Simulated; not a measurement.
# C2H5CuO2: results and run times by method

C2H5CuO2 has 10 atoms, and is taken here as neutral and with spin multiplicity 1. A run at the r²SCAN-D4/def2-SVP level (112 basis functions) needed 1.1 s, on 2 threads of an Intel Xeon 6975P-C (Granite Rapids). Every run below took under ten seconds.

Neighbour distances include: Cu–O 2.02 to 2.06 Å, Cu–C 2.25 to 2.33 Å, C–O 1.25 Å, Cu–H 1.75 Å. Single points, run with an electronic-structure code. Each run used 2 threads of an Intel Xeon 6975P-C (Granite Rapids).

| Method | Basis | Energy (hartree) | Wall time | Notes |
| --- | --- | --- | --- | --- |
| r²SCAN-D4 | def2-SVP (112 functions) | −1869.68275 | 1.1 s | no search from other starts |
| HF | STO-3G (43 functions) | −1845.53471 | 0.60 s |  |

No cost ratio is given, since the runs differ in settings.

The r²SCAN-D4/def2-SVP run was launched with `dft run input.yaml --threads 2 --pin off --max-ram 4350MiB --events-out events.jsonl --progress --plain --runs-dir runs`.

Each time is the wall time of a single run on a shared host, where other jobs can slow it. The program was a development build of December 2026, and later builds may differ in speed. Unless noted, its times include a search for a lower state from other starts. The results hold for the settings shown, and need not be converged.
